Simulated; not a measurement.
# The cost of calculations on C2H7O

C2H7O has 10 atoms, and is taken here with a charge of +1 and with spin multiplicity 1. A run at the CCSD(T)/def2-TZVPP level (191 basis functions) needed 51 s, on 2 threads of an Arm Neoverse V2. Every run below took under a minute.

Neighbour distances: C–C 1.37 Å, O–H 0.96 Å, C–H 1.09 to 1.31 Å. No bond of normal length joins C2H5 and H2O, which come within 2.31 Å. Single points, computed with an electronic-structure code. Settings: def2-TZVPP (191 functions). Each run used 2 threads of an Arm Neoverse V2.
- PBE-D4: 1.7 s; energy −155.17600 hartree
- r²SCAN-D4: 3.2 s; energy −155.28016 hartree
- B3LYP-D4: 2.3 s; energy −155.38714 hartree
- PBE0-D4: 2.2 s; energy −155.19164 hartree, HOMO–LUMO gap 5.87 eV
- ωB97M-V: 6.5 s; energy −155.29296 hartree
- CCSD(T) (3 frozen orbitals): 51 s; energy −155.06840 hartree, correlation energy −0.64013 hartree

With matching settings and hardware, r²SCAN-D4 took about 1.8 times as long as PBE-D4, ωB97M-V about 3.8 times and CCSD(T) about 30 times.

The CCSD(T) run was launched with `dft run in.yaml --threads 2 --pin off --events-out ev --progress --plain --max-ram 4352MiB`.

Times are wall-clock times, each measured once on a shared host, where other jobs can slow it. The times of the program are those of a development build of December 2026. Unless noted, its times include a search for a lower state from other starts. The results hold for the settings shown, and need not be converged.
